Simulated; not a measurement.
# The cost of calculations on In16HO24

The system is a supercell of composition In16HO24 with a charge of +1 per cell. A run at the HSE06 level (41 atoms, 1×1×1 shifted k mesh) took 21 s, on one NVIDIA H100 GPU and 2 threads of an AMD EPYC 7R13 (Zen 3). Every run below took under a minute.

Cell: 41 atoms, edges of 8.910 Å, angles of 109.5°, 13.28 Å³ per atom. Single points with forces, computed with an electronic-structure code. Settings: no spin polarisation. Each one ran with one NVIDIA H100 GPU and 2 threads of an AMD EPYC 7R13 (Zen 3).

| Method | Basis | k mesh | Gap (eV) | Largest force (eV/Å) | Wall time |
| --- | --- | --- | --- | --- | --- |
| LDA | PAW (an earlier set), 420 eV | 1×1×1 shifted | 3.36 | 0.297 | 4.0 s |
| PBE | PAW (an earlier set), 420 eV | 2×2×2 shifted | 2.16 | 0.040 | 5.4 s |
| r²SCAN | PAW (an earlier set), 500 eV | 1×1×1 shifted | 3.95 | 0.480 | 5.0 s |
| HSE06 | PAW (an earlier set), 420 eV | 1×1×1 shifted | 4.93 | 0.691 | 21 s |

No ratio to PBE is drawn for r²SCAN or HSE06, since the runs differ in settings. From LDA to HSE06 the gap goes from 3.36 to 4.93 eV.

Times are wall-clock times, each measured once on a host shared with other jobs, which makes it rough. Other jobs may have used the GPU too. The program was a development build of December 2026, and later builds may differ in speed. Gaps lie between the cell's highest filled and lowest empty level on the k mesh. The 1×1×1 mesh is coarse, and a denser one would cost more. Results belong to these settings; their convergence is not shown here.
